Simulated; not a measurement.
# What r²SCAN and CCSD(T) cost for C4H2ClNO3

C4H2ClNO3 (SMILES O=COc1cnc(Cl)o1) has 11 atoms, and is taken here as neutral and with spin multiplicity 1. A run at the CCSD(T)/def2-SVP level (140 basis functions) took 36 s, on 4 threads of an Arm Neoverse V2. Every run below took under a minute.

Neighbour distances include: C–Cl 1.69 Å, C–O 1.19 to 1.36 Å, C–N 1.29 to 1.39 Å, C–C 1.37 Å. Single points, run with an electronic-structure code. Each run used 4 threads of an Arm Neoverse V2.

| Method | Basis | Energy (hartree) | Correlation energy (hartree) | Wall time | Notes |
| --- | --- | --- | --- | --- | --- |
| MP2 | def2-TZVPP (318 functions) | −893.00483 | −1.68714 | 10 s | 13 frozen orbitals |
| CCSD(T) | def2-SVP (140 functions) | −892.07049 | −1.42245 | 36 s | 13 frozen orbitals |

No cost ratio is given, since the runs differ in settings.

Another geometry was used too. Neighbour distances include: C–Cl 1.67 Å, C–O 1.19 to 1.36 Å, C–N 1.29 to 1.37 Å, C–C 1.36 Å. Single point, computed with an electronic-structure code. Settings: def2-SVP (140 functions); no search from other starts. r²SCAN-D4 took 1.6 s on 4 threads of an Arm Neoverse V2. Result: energy −893.50236 hartree.

The CCSD(T)/def2-SVP run was launched with `dft run input.yaml --threads 4 --pin off --max-ram 7830MiB --events-out events.jsonl --progress --plain --runs-dir runs`.

Times are wall-clock times, each measured once on a shared host, where other jobs can slow it. The program was a development build of December 2026, and later builds may differ in speed. Unless noted, its times include a search for a lower state from other starts. The results hold for the settings shown, and need not be converged.
